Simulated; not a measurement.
# Si24HO48: results and run times by method

The system is a supercell of composition Si24HO48 with a charge of +1 per cell. A run at the HSE06 level (73 atoms, 1×1×1 k mesh) finished in 28 s, on one NVIDIA H100 GPU and 4 threads of an AMD EPYC 7R13 (Zen 3). Every run below took under a minute.

Cell: 73 atoms, edges of 9.902, 9.902 and 10.886 Å, angles of 90°, 90° and 120°, 12.66 Å³ per atom. Single points with forces, populations and analysis of states, run with an electronic-structure code. Settings: no spin polarisation. Each one ran with one NVIDIA H100 GPU and 4 threads of an AMD EPYC 7R13 (Zen 3).
- PBE (plane waves to 420 eV with PAW; 1×1×1 shifted mesh; symmetry off): 8.5 s; gap 6.47 eV, largest force 0.233 eV/Å
- PBEsol (plane waves to 420 eV with PAW; 1×1×1 mesh): 8.9 s; gap 5.58 eV, largest force 0.031 eV/Å
- r²SCAN (plane waves to 500 eV with PAW; 1×1×1 shifted mesh; symmetry off): 14 s; gap 7.14 eV, largest force 0.515 eV/Å
- HSE06 (plane waves to 420 eV with PAW; 1×1×1 mesh): 28 s; gap 7.53 eV, largest force 0.678 eV/Å

No ratio to PBE is drawn for r²SCAN or HSE06, since the runs differ in settings. From PBEsol to HSE06 the gap goes from 5.58 to 7.53 eV.

The HSE06 run was launched with `dft run in.yaml --threads 4 --pin off --max-ram 61750MiB --runs-dir r --events-out ev --progress --plain --backend cuda --devices 0, --max-vram 37GiB`.

Each time is the wall time of a single run on a shared host, where other jobs can slow it. Other jobs may have used the GPU too. The program was a development build of December 2026, and later builds may differ in speed. Gaps lie between the cell's highest filled and lowest empty level on the k mesh. The 1×1×1 mesh is coarse, and a denser one would cost more. The results hold for the settings shown, and need not be converged.
